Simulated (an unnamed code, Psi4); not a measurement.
# The cost of calculations on C3H2O

C3H2O (SMILES C#CC=O) has 6 atoms, and is taken here as neutral and with spin multiplicity 1. A run at the CCSD(T)/cc-pV(Q+d)Z level (280 basis functions) needed 13 s in the unnamed code, on one NVIDIA H100 GPU and 2 threads of an AMD EPYC 7R13 (Zen 3).

Neighbour distances: C–O 1.20 Å, C–C 1.20 to 1.44 Å, C–H 1.07 to 1.11 Å. Single points, run with the unnamed code.

| Method | Basis | Energy (hartree) | Correlation energy (hartree) | HOMO–LUMO gap (eV) | Dipole (D) | Wall time | Hardware | Notes |
| --- | --- | --- | --- | --- | --- | --- | --- | --- |
| LDA | def2-TZVPP (152 functions) | −189.11786 | – | 3.12 | – | 1.7 s | 2 threads, AMD EPYC 7R13 (Zen 3) |  |
| BLYP-D4 | def2-TZVPP (152 functions) | −190.69183 | – | 3.33 | – | 2.2 s | 2 threads, AMD EPYC 7R13 (Zen 3) |  |
| B97M-V | def2-TZVPP (152 functions) | −190.70582 | – | 4.09 | – | 7.5 s | 2 threads, AMD EPYC 7R13 (Zen 3) |  |
| r²SCAN-D4 | def2-TZVPP (152 functions) | −190.61753 | – | 3.78 | 2.90 | 3.7 s | 2 threads, AMD EPYC 7R13 (Zen 3) | also forces |
| CAM-B3LYP-D4 | def2-TZVPP (152 functions) | −190.63887 | – | 8.72 | – | 3.4 s | 2 threads, AMD EPYC 7R13 (Zen 3) |  |
| HSE06-D4 | def2-TZVPP (152 functions) | −190.49210 | – | 5.24 | – | 3.0 s | 2 threads, AMD EPYC 7R13 (Zen 3) |  |
| PBE0-D4 | def2-TZVPP (152 functions) | −190.50192 | – | 6.03 | – | 3.5 s | 2 threads, AMD EPYC 7R13 (Zen 3) |  |
| PBE-QIDH | def2-TZVPP (152 functions) | −190.46563 | – | – | – | 4.4 s | 2 threads, AMD EPYC 7R13 (Zen 3) | 4 frozen orbitals |
| RPA@PBE | def2-TZVPP (152 functions) | −190.63609 | −1.05967 | – | – | 3.4 s | 2 threads, AMD EPYC 7R13 (Zen 3) | 4 frozen orbitals |
| CCSD(T) | def2-TZVPP (152 functions) | −190.34272 | −0.72451 | – | – | 25 s | 2 threads, AMD EPYC 7R13 (Zen 3) | 4 frozen orbitals |
| CCSD(T) | cc-pV(Q+d)Z (280 functions) | −190.39315 | −0.76923 | – | – | 13 s | 1 × NVIDIA H100 + 2 threads, AMD EPYC 7R13 (Zen 3) | 4 frozen orbitals |

No ratio to LDA/def2-TZVPP is drawn for the higher levels, because of different hardware or settings or possibly different loads on the hosts. A busy host probably lengthened several of these runs.

Neighbour distances: C–O 1.20 Å, C–C 1.20 to 1.44 Å, C–H 1.07 to 1.11 Å. Single points, run with Psi4 1.11. Settings: 6-311+G** (100 functions).

| Method | Energy (hartree) | Correlation energy (hartree) | HOMO–LUMO gap (eV) | Dipole (D) | Hardware | Notes |
| --- | --- | --- | --- | --- | --- | --- |
| SVWN5 | −189.10287 | – | 3.12 | 3.03 | 1 thread, Intel Xeon Platinum 8259CL (Cascade Lake) | also forces |
| TPSS | −190.73443 | – | 3.55 | 2.96 | 1 thread, Intel Xeon Platinum 8259CL (Cascade Lake) | also forces |
| HF | −189.59236 | – | 13.27 | 3.36 | 1 thread, Intel Xeon Platinum 8488C (Sapphire Rapids) |  |
| TPSSh | −190.70860 | – | 4.62 | 3.00 | 1 thread, Intel Xeon Platinum 8259CL (Cascade Lake) | also forces |
| DSD-PBEP86 | −190.33260 | – | – | – | 1 thread, Intel Xeon Platinum 8259CL (Cascade Lake) | 4 frozen orbitals; density fitting for correlation |
| MP2 | −190.18504 | −0.59268 | – | – | 1 thread, Intel Xeon Platinum 8488C (Sapphire Rapids) | 4 frozen orbitals |
| MP3 | −190.18805 | −0.59569 | – | – | 1 thread, Intel Xeon Platinum 8259CL (Cascade Lake) | 4 frozen orbitals |
| CCSD(T) | −190.22756 | −0.63520 | – | – | 1 thread, Intel Xeon Platinum 8259CL (Cascade Lake) | 4 frozen orbitals |

MP2 gives 93 % of the correlation energy of CCSD(T).

Neighbour distances at the start: C–O 1.22 Å, C–C 1.23 to 1.45 Å, C–H 1.08 to 1.13 Å. Geometry optimisations, computed with the unnamed code.

| Method | Basis | Energy (hartree) | Dipole (D) | Wall time | Hardware | Notes |
| --- | --- | --- | --- | --- | --- | --- |
| PBE-D4 | def2-SVP (66 functions) | −190.28552 | 2.70 | 2.4 s | 2 threads, Intel Xeon 6975P-C (Granite Rapids) |  |
| r²SCAN-D4 | def2-TZVPP (152 functions) | −190.61763 | 2.93 | 17 s | 4 threads, AMD EPYC 7R43 (Zen 3) |  |
| B3LYP-D4 | def2-TZVPP (152 functions) | −190.73566 | 2.95 | 12 s | 4 threads, AMD EPYC 7R43 (Zen 3) |  |
| B2PLYP | def2-TZVPP (152 functions) | −190.58167 | – | 68 s | 4 threads, Arm Neoverse N1 | 4 frozen orbitals |

No ratio to PBE-D4/def2-SVP is drawn for r²SCAN-D4/def2-TZVPP, B3LYP-D4/def2-TZVPP or B2PLYP/def2-TZVPP, since the runs differ in hardware and settings.

Neighbour distances: C–O 1.20 Å, C–C 1.20 to 1.44 Å, C–H 1.07 to 1.11 Å. Single points, computed with the unnamed code.

| Method | Basis | Energy (hartree) | Correlation energy (hartree) | HOMO–LUMO gap (eV) | Wall time | Hardware | Notes |
| --- | --- | --- | --- | --- | --- | --- | --- |
| PBE | def2-TZVP (136 functions) | −190.55438 | – | 3.27 | 1.2 s | 1 thread, Arm Neoverse V1 |  |
| CCSDT | ANO-RCC-VDZ (40 functions) | −190.02121 | −0.41730 | – | 16 s | 1 thread, Arm Neoverse V2 | 4 frozen orbitals; low accuracy setting |

No ratio is drawn from the two times, since the runs differ in hardware and settings.

The CCSD(T)/cc-pV(Q+d)Z run was launched with `dft run in.yaml --threads 2 --pin off --events-out ev --progress --plain --max-ram 32768MiB --backend cuda --devices 0, --max-vram 18GiB`.

Times are wall-clock times, each measured once on a shared host, where other jobs can slow it. Other jobs may have used the GPU too. The times of the unnamed code are those of a development build of December 2026. Unless noted, its times include a search for a lower state from other starts. Results belong to these settings; their convergence is not shown here.
